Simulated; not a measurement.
How long does CCSD(T) take for AlHOClF?

AlHOClF has 5 atoms, and is taken here with a charge of +1 and with spin multiplicity 2. A run at the CCSD(T)/def2-QZVPP level (284 basis functions) finished in 17 s, on one NVIDIA H100 GPU and 2 threads of an AMD EPYC 7R13 (Zen 3). Every run below took under a minute.

Neighbour distances: Al–Cl 2.08 Å, Al–F 1.63 Å, Al–O 1.68 Å, O–H 0.96 Å. Single points, run with an electronic-structure code. Settings: unrestricted.

Method     Basis                       Energy (hartree)  Correlation energy (hartree)  Wall time  Hardware                                            Notes
PBE-D4     def2-TZVPP (160 functions)  −877.69145        –                             13 s       2 threads, AMD EPYC 7R13 (Zen 3)
r²SCAN-D4  def2-TZVPP (160 functions)  −878.05069        –                             28 s       2 threads, AMD EPYC 7R13 (Zen 3)
B3LYP-D4   def2-TZVPP (160 functions)  −878.21600        –                             18 s       2 threads, AMD EPYC 7R13 (Zen 3)
PBE0-D4    def2-TZVPP (160 functions)  −877.73098        –                             18 s       2 threads, AMD EPYC 7R13 (Zen 3)
ωB97M-V    def2-TZVPP (160 functions)  −878.08171        –                             30 s       2 threads, AMD EPYC 7R13 (Zen 3)
B2PLYP     def2-TZVPP (160 functions)  −877.82757        –                             21 s       2 threads, AMD EPYC 7R13 (Zen 3)                    12 frozen orbitals
CCSD(T)    def2-TZVPP (160 functions)  −876.95232        −0.74138                      7.5 s      1 × NVIDIA H100 + 2 threads, AMD EPYC 7R13 (Zen 3)  12 frozen orbitals
CCSD(T)    def2-QZVPP (284 functions)  −877.04613        −0.80635                      17 s       1 × NVIDIA H100 + 2 threads, AMD EPYC 7R13 (Zen 3)  12 frozen orbitals

No ratio to PBE-D4/def2-TZVPP is drawn for the higher levels, because of different hardware or settings or searches for a lower state. The T1 diagnostic reaches 0.053, so coupled cluster is less dependable here than usual.

The CCSD(T)/def2-QZVPP run was launched with:
    dft run in.yaml --threads 2 --pin off --events-out ev --progress --plain --max-ram 31744MiB --backend cuda --devices 0, --max-vram 18GiB

Times are wall-clock times, each measured once on a host shared with other jobs, which makes it rough. Other jobs may have used the GPU too. The times of the program are those of a development build of December 2026. Unless noted, its times include a search for a lower state from other starts. Results belong to these settings; their convergence is not shown here.
